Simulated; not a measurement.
How long does CCSD(T) take for CH7BOSSi?

CH7BOSSi (SMILES CB(S)O[SiH3]) has 12 atoms, and is taken here as neutral and with spin multiplicity 1. A run at the CCSD(T)/def2-TZVPP level (275 basis functions) took 3.6 min, on 4 threads of an Arm Neoverse V1. Every run below took under five minutes.

Neighbour distances include: Si–O 1.64 Å, B–S 1.82 Å, B–O 1.36 Å, B–C 1.57 Å. Single points, run with an electronic-structure code. Each run used 4 threads of an Arm Neoverse V1.

Method      Basis                       Energy (hartree)  Correlation energy (hartree)  HOMO–LUMO gap (eV)  Dipole (D)  Wall time  Notes
LDA         def2-TZVPP (275 functions)  −826.51693        –                             5.50                –           1.6 s
revPBE-D4   def2-TZVPP (275 functions)  −830.12259        –                             5.66                –           2.5 s
B97M-V      def2-TZVPP (275 functions)  −830.09873        –                             6.18                –           11 s
r²SCAN-D4   def2-TZVPP (275 functions)  −830.14932        –                             6.26                1.15        6.0 s      also forces
HSE06-D4    def2-TZVPP (275 functions)  −829.83405        –                             6.95                –           4.2 s
PBE0-D4     def2-TZVPP (275 functions)  −829.85673        –                             7.72                –           3.9 s
r²SCANh-D4  def2-TZVPP (275 functions)  −830.14039        –                             7.05                –           6.5 s
B2PLYP      def2-TZVPP (275 functions)  −829.91910        –                             –                   –           7.0 s      13 frozen orbitals
MP2         def2-QZVPP (521 functions)  −829.07325        −0.87328                      –                   –           28 s       13 frozen orbitals
RPA@PBE     def2-TZVPP (275 functions)  −829.49695        −1.38826                      –                   –           6.5 s      13 frozen orbitals
CCSD(T)     def2-TZVPP (275 functions)  −829.07529        −0.90276                      –                   –           3.6 min    13 frozen orbitals

With matching settings and hardware, B2PLYP/def2-TZVPP took about 4.5 times as long as LDA/def2-TZVPP, RPA@PBE/def2-TZVPP about 4.2 times and CCSD(T)/def2-TZVPP about 140 times. No ratio to LDA/def2-TZVPP is drawn for r²SCAN-D4/def2-TZVPP or MP2/def2-QZVPP, since the runs differ in settings.

The CCSD(T)/def2-TZVPP run was launched with:
    dft run in.yaml --threads 4 --pin off --events-out ev --progress --plain --max-ram 10444MiB

Times are wall-clock times, each measured once on a host shared with other jobs, which makes it rough. The times of the program are those of a development build of December 2026. Unless noted, its times include a search for a lower state from other starts. The results hold for the settings shown, and need not be converged.
